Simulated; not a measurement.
# WO3Cl: results and run times by method

WO3Cl has 5 atoms, and is taken here with a charge of −1 and with spin multiplicity 3, which need not be its ground state. A run at the PBE0-D4/def2-TZVPD level (209 basis functions) needed 28 s, on 4 threads of an Arm Neoverse V1. Every run below took under a minute.

Neighbour distances: W–Cl 2.37 Å, W–O 1.75 Å. Single points, computed with an electronic-structure code. Settings: def2-TZVPD (209 functions); unrestricted; no search from other starts; core potential. Each run used 4 threads of an Arm Neoverse V1.
- PBE-D4 (started from an earlier run): 14 s; energy −752.89253 hartree
- r²SCAN-D4 (started from an earlier run): 30 s; energy −753.15090 hartree
- PBE0-D4: 28 s; energy −752.83369 hartree

No ratio to PBE-D4 is drawn for r²SCAN-D4 or PBE0-D4, because of different settings or a start from an earlier run. The highest filled level lies above zero in at least one run, where the extra charge is then held only by the finite basis.

The PBE0-D4 run was launched with `dft run in.yaml --threads 4 --pin off --events-out ev --progress --plain --max-ram 3916MiB`.

Each time is the wall time of a single run on a shared host, where other jobs can slow it. The program was a development build of December 2026, and later builds may differ in speed. The results hold for the settings shown, and need not be converged.
